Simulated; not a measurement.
# What PBE and PBE0 cost for In5P5

In5P5 has 10 atoms, and is taken here as neutral and with spin multiplicity 3, which need not be its ground state. A run at the PBE0-D4/def2-SVP level (220 basis functions) took 49 s, on 4 threads of an Arm Neoverse V2. Every run below took under a minute.

Neighbour distances: In–In 3.25 Å, In–P 2.69 to 3.02 Å, P–P 2.19 to 2.21 Å. Single points, computed with an electronic-structure code. Settings: def2-SVP (220 functions); unrestricted; no search from other starts; core potential. Hardware for each run: 4 threads of an Arm Neoverse V2.
- PBE-D4 (started from an earlier run): 18 s; energy −2656.44731 hartree
- r²SCAN-D4 (started from an earlier run): 55 s; energy −2657.38888 hartree
- PBE0-D4: 49 s; energy −2656.54192 hartree

No ratio to PBE-D4 is drawn for r²SCAN-D4 or PBE0-D4, because of different settings or a start from an earlier run.

The PBE0-D4 run was launched with `dft run in.yaml --threads 4 --pin off --events-out ev --progress --plain --max-ram 6963MiB`.

Times are wall-clock times, each measured once on a shared host, where other jobs can slow it. The program was a development build of December 2026, and later builds may differ in speed. The results hold for the settings shown, and need not be converged.
